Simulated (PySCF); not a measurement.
# ThO2 at 4 levels of theory: results, times and hardware

ThO2 has 3 atoms, and is taken here as neutral and with spin multiplicity 1. A run at the ωB97X level (115 basis functions) took 7.8 s in PySCF, on 2 threads of an Intel Xeon Platinum 8375C (Ice Lake), building on an earlier run. Every run below took under ten seconds.

Neighbour distances: Th–O 1.89 Å. Single points with forces, run with PySCF 2.14.0. Settings: Th Stuttgart RSC 1997 with ECP60, O def2-SVP (115 functions); density fitting; started from an earlier run. Hardware for each run: 2 threads of an Intel Xeon Platinum 8375C (Ice Lake).

| Method | Energy (hartree) | HOMO–LUMO gap (eV) | Dipole (D) | Wall time |
| --- | --- | --- | --- | --- |
| BLYP | −558.03592 | 2.19 | 6.27 | 8.0 s |
| r²SCAN | −558.12573 | 3.04 | 6.58 | 8.8 s |
| HF | −555.84353 | 9.43 | 8.15 | 3.8 s |
| ωB97X | −558.03144 | 8.43 | 7.13 | 7.8 s |

No ratio to BLYP is drawn for r²SCAN or ωB97X, because of a start from an earlier run.

The ωB97X run was launched with `OMP_NUM_THREADS=2 python run.py`.

Times are wall-clock times, each measured once on a host shared with other jobs, which makes it rough. The results hold for the settings shown, and need not be converged.
